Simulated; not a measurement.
Sn3S6: results and run times by method

The system is a slab of composition Sn3S6. A run at the r²SCAN+rVV10 level (9 atoms, 6×6×1 k mesh) finished in 59 s, on 4 threads of an AMD EPYC 9R45 (Zen 5). Every run below took under five minutes.

Cell: 9 atoms, edges of 6.399, 6.399 and 24.360 Å, angles of 90°, 90° and 120°. Single points with forces and fields on a grid, run with an electronic-structure code. Settings: a 6×6×1 k mesh; no spin polarisation. Each run used 4 threads of an AMD EPYC 9R45 (Zen 5).

Method        Basis                         Gap (eV)  Largest force (eV/Å)  Wall time
PBEsol        PAW (an earlier set), 420 eV  1.57      0.047                 13 s
r²SCAN+rVV10  PAW (an earlier set), 500 eV  1.97      0.056                 59 s

No ratio is drawn from the two times, since the runs differ in settings.

The r²SCAN+rVV10 run was launched with:
    dft run input.yaml --threads 4 --pin off --max-ram 12288MiB --backend cpu --events-out ev --progress --plain --runs-dir out

Times are wall-clock times, each measured once on a host shared with other jobs, which makes it rough. The times of the program are those of a development build of December 2026. Gaps lie between the cell's highest filled and lowest empty level on the k mesh. Results belong to these settings; their convergence is not shown here.
